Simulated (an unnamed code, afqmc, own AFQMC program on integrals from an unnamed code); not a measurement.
# AuSiH3: results and run times by method

AuSiH3 has 5 atoms, and is taken here as neutral and with spin multiplicity 1. A run at the CCSD(T)/def2-QZVPP level (248 basis functions) took 4.2 s in the unnamed code, on one NVIDIA H100 GPU and 1 thread of an AMD EPYC 7R13 (Zen 3).

Neighbour distances: Au–Si 2.29 Å, Si–H 1.49 Å. Single points, run with the unnamed code. Settings: core potential.

| Method | Basis | Energy (hartree) | Correlation energy (hartree) | HOMO–LUMO gap (eV) | Dipole (D) | Wall time | Hardware | Notes |
| --- | --- | --- | --- | --- | --- | --- | --- | --- |
| LDA | def2-SVP (65 functions) | −425.56143 | – | – | – | 0.75 s | 1 thread, Arm Neoverse V1 |  |
| PBE | def2-SVP (65 functions) | −426.83346 | – | 3.65 | – | 1.3 s | 1 thread, Arm Neoverse V1 |  |
| r²SCAN | def2-SVP (65 functions) | −426.97988 | – | – | 0.81 | 3.5 s | 1 thread, Arm Neoverse V1 | also forces |
| HF | def2-mTZVP (67 functions) | −425.47087 | – | 9.59 | – | 0.75 s | 1 thread, Arm Neoverse V1 |  |
| B3LYP | def2-SVP (65 functions) | −427.02268 | – | – | – | 1.9 s | 1 thread, Arm Neoverse V1 |  |
| HSE06 | def2-SVP (65 functions) | −426.80878 | – | – | – | 2.0 s | 1 thread, Arm Neoverse V1 |  |
| PBE0 | def2-SVP (65 functions) | −426.81582 | – | 5.37 | 1.02 | 2.4 s | 1 thread, Arm Neoverse V1 | also forces |
| B2PLYP | def2-SVP (65 functions) | −426.57163 | – | – | – | 2.9 s | 1 thread, Arm Neoverse V1 | 9 frozen orbitals |
| MP2 | def2-SVP (65 functions) | −425.87151 | −0.49328 | – | – | 1.5 s | 1 thread, Arm Neoverse V1 | no frozen orbitals; also forces |
| RPA@PBE | def2-SVP (65 functions) | −425.94421 | −0.59874 | – | – | 2.5 s | 1 thread, Arm Neoverse V1 | 9 frozen orbitals |
| CCSD(T) | def2-SVP (65 functions) | −425.79167 | −0.41344 | – | – | 6.5 s | 1 thread, Arm Neoverse V1 | 9 frozen orbitals; also forces |
| CCSD(T) | def2-QZVPP (248 functions) | −426.08853 | −0.58872 | – | – | 4.2 s | 1 × NVIDIA H100 + 1 thread, AMD EPYC 7R13 (Zen 3) | 9 frozen orbitals |
| BCCD(T) | def2-SVP (65 functions) | −425.79192 | −0.41369 | – | – | 1.8 s | 1 thread, Arm Neoverse V1 | 9 frozen orbitals |
| CCSDT(Q) | def2-SVP (65 functions) | −425.79248 | −0.41425 | – | – | 82 s | 1 thread, Arm Neoverse V1 | 9 frozen orbitals |

On like hardware and at like settings, RPA@PBE/def2-SVP took about 1.9 times as long as PBE/def2-SVP, BCCD(T)/def2-SVP about 1.4 times and CCSDT(Q)/def2-SVP about 62 times. No ratio to PBE/def2-SVP is drawn for some of the others, since the runs differ in hardware or settings. CCSDT(Q)/def2-SVP lies 0.81 millihartree below CCSD(T)/def2-SVP.

The geometry is the same as above. Single point, run with afqmc (an in-house AFQMC program). Settings: def2-SVP (65 functions); 18 correlated electrons; integrals made beforehand. AFQMC/HF (phaseless, with the HF trial state; statistical error 1.21 millihartree) result: energy −425.79799 hartree.

The CCSD(T)/def2-QZVPP run was launched with `dft run in.yaml --threads 1 --pin off --events-out ev --progress --plain --max-ram 16896MiB --backend cuda --devices 0, --max-vram 18GiB`.

Each time is the wall time of a single run on a shared host, where other jobs can slow it. Other jobs may have used the GPU too. The unnamed code was a development build of December 2026, and later builds may differ in speed. Unless noted, its times include a search for a lower state from other starts. The results hold for the settings shown, and need not be converged.
